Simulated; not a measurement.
# CaRu2P2 at 3 levels of theory: results, times and hardware

The system is a crystal of composition CaRu2P2. A relaxation of cell and atoms at the r²SCAN level (5 atoms, 12×12×12 k mesh) took 2.6 min, on 2 threads of an Arm Neoverse V1. Every run below took under five minutes.

Starting cell: 5 atoms, space group I4/mmm, edges of 5.709 Å, angles of 138.2°, 138.2° and 60.5°, 16.33 Å³ per atom. Relaxations of cell and atoms, computed with an electronic-structure code. Settings: a 12×12×12 k mesh; no spin polarisation. Each one ran with 2 threads of an Arm Neoverse V1.

| Method | Basis | Relaxed volume (Å³/atom) | Gap (eV) | Wall time |
| --- | --- | --- | --- | --- |
| LDA | PAW, 420 eV | 15.28 | none | 88 s |
| PBE-D3(BJ) | PAW, 420 eV | 15.55 | none | 89 s |
| r²SCAN | PAW, 500 eV | 16.14 | none | 2.6 min |

No ratio to PBE-D3(BJ) is drawn for r²SCAN, since the runs differ in settings.

The r²SCAN run was launched with `dft run input.yaml --threads 2 --pin off --max-ram 5120MiB --backend cpu --events-out ev --progress --plain --runs-dir out`.

Each time is the wall time of a single run on a host shared with other jobs, which makes it rough. The times of the program are those of a development build of December 2026. Results belong to these settings; their convergence is not shown here.
